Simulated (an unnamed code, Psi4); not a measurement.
# How long does CCSD(T) take for CdBrF?

CdBrF (SMILES [F][Cd][Br]) has 3 atoms, and is taken here as neutral and with spin multiplicity 1. A run at the CCSD(T)/def2-TZVPP level (135 basis functions) took 8.0 s in the unnamed code, on 4 threads of an Arm Neoverse V2.

Neighbour distances: Cd–Br 2.38 Å, Cd–F 1.93 Å. Single points, run with the unnamed code. Settings: core potential. Hardware for each run: 4 threads of an Arm Neoverse V2.

| Method | Basis | Energy (hartree) | Correlation energy (hartree) | HOMO–LUMO gap (eV) | Dipole (D) | Wall time | Notes |
| --- | --- | --- | --- | --- | --- | --- | --- |
| LDA | def2-TZVPP (135 functions) | −2837.39791 | – | 4.04 | – | 0.92 s |  |
| BLYP-D4 | def2-TZVPP (135 functions) | −2841.86702 | – | 4.01 | – | 0.75 s |  |
| B97M-V | def2-TZVPP (135 functions) | −2841.37602 | – | 4.64 | – | 2.4 s |  |
| r²SCAN-D4 | def2-TZVPP (135 functions) | −2841.88503 | – | 4.70 | 0.82 | 1.8 s | also forces |
| HSE06-D4 | def2-TZVPP (135 functions) | −2841.48300 | – | 5.56 | – | 1.1 s |  |
| PBE0-D4 | def2-TZVPP (135 functions) | −2841.48344 | – | 6.33 | – | 0.90 s |  |
| r²SCAN0-D4 | def2-TZVPP (135 functions) | −2841.83155 | – | 6.68 | – | 1.9 s |  |
| PBE-QIDH | def2-TZVPP (135 functions) | −2841.11574 | – | – | – | 1.8 s | 10 frozen orbitals |
| MP2 | def2-QZVPP (234 functions) | −2840.55780 | −1.65569 | – | – | 3.1 s | 10 frozen orbitals |
| RPA@PBE | def2-TZVPP (135 functions) | −2840.49021 | −1.70399 | – | – | 1.4 s | 10 frozen orbitals |
| CCSD(T) | def2-TZVPP (135 functions) | −2840.07798 | −1.23482 | – | – | 8.0 s | 10 frozen orbitals |

On like hardware and at like settings, PBE-QIDH/def2-TZVPP took about 0.74 times as long as B97M-V/def2-TZVPP, RPA@PBE/def2-TZVPP about 0.61 times and CCSD(T)/def2-TZVPP about 3.4 times. A ratio under one can come from fewer iterations or a quieter host. No ratio to B97M-V/def2-TZVPP is drawn for PBE0-D4/def2-TZVPP or MP2/def2-QZVPP, because of different settings or a very short run.

Neighbour distances: Cd–Br 2.38 Å, Cd–F 1.93 Å. Single points, run with Psi4 1.11. Settings: density fitting; core potential.

| Method | Basis | Energy (hartree) | Correlation energy (hartree) | HOMO–LUMO gap (eV) | Dipole (D) | Notes |
| --- | --- | --- | --- | --- | --- | --- |
| PBE-D4 | def2-TZVPP (135 functions) | −2841.40740 | – | 4.15 | 0.87 |  |
| r²SCAN-D4 | def2-TZVPP (135 functions) | −2841.88508 | – | 4.70 | 0.82 |  |
| B3LYP-D4 | def2-TZVPP (135 functions) | −2841.96942 | – | 5.73 | 0.95 |  |
| MP2 | def2-QZVPP (234 functions) | −2840.55742 | −1.65537 | – | – | 10 frozen orbitals; density fitting for correlation |
| CCSD(T) | def2-TZVPP (135 functions) | −2840.07855 | −1.23544 | – | – | 10 frozen orbitals; density fitting for correlation |

No ratio to PBE-D4/def2-TZVPP is drawn for the higher levels, since the runs differ in hardware or settings. A busy host probably lengthened the run of MP2/def2-QZVPP.

The CCSD(T)/def2-TZVPP (unnamed code) run was launched with `dft run in.yaml --threads 4 --pin off --events-out ev --progress --plain --max-ram 10444MiB`.

Each time is the wall time of a single run on a host shared with other jobs, which makes it rough. The unnamed code was a development build of December 2026, and later builds may differ in speed. Unless noted, its times include a search for a lower state from other starts. Results belong to these settings; their convergence is not shown here.
